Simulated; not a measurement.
# Timings for Ba4: PBE, CCSD(T) and more

Ba4 has 4 atoms, and is taken here with a charge of +1 and with spin multiplicity 2. A run at the CCSD(T)/def2-SVP level (120 basis functions) took 2.1 min, on 4 threads of an Arm Neoverse V1, building on an earlier run.

Neighbour distances: Ba–Ba 4.38 to 4.64 Å. Single points, computed with an electronic-structure code. Settings: unrestricted; no search from other starts; core potential; started from an earlier run. Each run used 4 threads of an Arm Neoverse V1.

| Method | Basis | Energy (hartree) | Correlation energy (hartree) | Wall time | Notes |
| --- | --- | --- | --- | --- | --- |
| LDA | def2-TZVP (160 functions) | −101.45179 | – | 4.2 s |  |
| PBE | def2-TZVP (160 functions) | −101.81141 | – | 18 s |  |
| r²SCAN | def2-TZVP (160 functions) | −101.76096 | – | 32 s |  |
| HF | def2-TZVP (160 functions) | −100.28687 | – | 4.1 s |  |
| PBE0 | def2-TZVP (160 functions) | −101.72342 | – | 17 s |  |
| r²SCANh | def2-TZVP (160 functions) | −101.71841 | – | 35 s |  |
| ωB97M-V | def2-TZVP (160 functions) | −101.41762 | – | 97 s |  |
| PBE-QIDH | def2-TZVP (160 functions) | −101.41151 | – | 44 s | no frozen orbitals; also forces |
| MP2 | def2-TZVP (160 functions) | −100.88719 | −0.60030 | 3.3 s | no frozen orbitals |
| RPA@PBE | def2-TZVP (160 functions) | −101.32020 | −1.09160 | 20 s | no frozen orbitals |
| CCSD(T) | def2-SVP (120 functions) | −100.68521 | −0.50143 | 2.1 min | no frozen orbitals |

No ratio to PBE/def2-TZVP is drawn for the higher levels, because of different settings or a start from an earlier run. ⟨S²⟩ of the unrestricted determinant reaches 2.74, against 0.75 for a pure spin state. The T1 diagnostic reaches 0.082, so coupled cluster is less dependable here than usual.

The CCSD(T)/def2-SVP run was launched with `dft run in.yaml --threads 4 --pin off --events-out ev --progress --plain --max-ram 3916MiB`.

Times are wall-clock times, each measured once on a host shared with other jobs, which makes it rough. The program was a development build of December 2026, and later builds may differ in speed. Results belong to these settings; their convergence is not shown here.
